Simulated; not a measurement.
# How long does CCSD(T) take for B3N5H8?

B3N5H8 (SMILES NB1NBN(N)BN1) has 16 atoms, and is taken here as neutral and with spin multiplicity 1. A run at the CCSD(T)/def2-SVP level (152 basis functions) finished in 88 s, on 2 threads of an Arm Neoverse V2. Every run below took under five minutes.

Neighbour distances: N–N 1.44 Å, B–N 1.42 to 1.45 Å, N–H 1.02 to 1.03 Å, B–H 1.21 to 1.22 Å. Single points, computed with an electronic-structure code. Each run used 2 threads of an Arm Neoverse V2.

| Method | Basis | Energy (hartree) | Correlation energy (hartree) | Wall time | Notes |
| --- | --- | --- | --- | --- | --- |
| MP2 | def2-TZVPP (360 functions) | −352.68092 | −1.32542 | 19 s | 8 frozen orbitals |
| CCSD(T) | def2-SVP (152 functions) | −352.12708 | −1.16918 | 88 s | 8 frozen orbitals |

No ratio is drawn from the two times, since the runs differ in settings.

Another geometry was used too. Neighbour distances: N–N 1.43 Å, B–N 1.41 to 1.43 Å, N–H 1.00 to 1.02 Å, B–H 1.18 Å. Single point, computed with an electronic-structure code. Settings: def2-SVP (152 functions); no search from other starts. r²SCAN-D4 took 3.9 s on 2 threads of an Arm Neoverse V2. Result: energy −352.91144 hartree, HOMO–LUMO gap 4.64 eV.

The CCSD(T)/def2-SVP run was launched with `dft run input.yaml --threads 2 --pin off --max-ram 5220MiB --events-out events.jsonl --progress --plain --runs-dir runs`.

Each time is the wall time of a single run on a shared host, where other jobs can slow it. The program was a development build of December 2026, and later builds may differ in speed. Unless noted, its times include a search for a lower state from other starts. The results hold for the settings shown, and need not be converged.
